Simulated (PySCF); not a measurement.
# CeH6S3 at 4 levels of theory: results, times and hardware

CeH6S3 has 10 atoms, and is taken here with a charge of +3 and with spin multiplicity 1. A run at the B3LYP level (117 basis functions) took 8.8 s in PySCF, on 2 threads of an Arm Neoverse V1, building on an earlier run.

Neighbour distances: Ce–S 2.96 Å, S–H 1.36 to 1.37 Å. Single points with forces, run with PySCF 2.14.0. Settings: Ce lcecp-1-SVP with ECP47, S def2-SVP, H def2-SVP (117 functions); density fitting; one f electron in the core, outside the multiplicity; started from an earlier run. Each run used 2 threads of an Arm Neoverse V1.

| Method | Energy (hartree) | HOMO–LUMO gap (eV) | Wall time |
| --- | --- | --- | --- |
| PBE | −1228.42988 | 2.89 | 9.5 s |
| B3LYP | −1229.00836 | 4.33 | 8.8 s |
| TPSSh | −1229.00840 | 3.89 | 14 s |
| ωB97X | −1228.93625 | 9.16 | 13 s |

No ratio to PBE is drawn for B3LYP, TPSSh or ωB97X, because of a start from an earlier run.

The B3LYP run was launched with `OMP_NUM_THREADS=2 python run.py`.

Times are wall-clock times, each measured once on a shared host, where other jobs can slow it. Results belong to these settings; their convergence is not shown here.
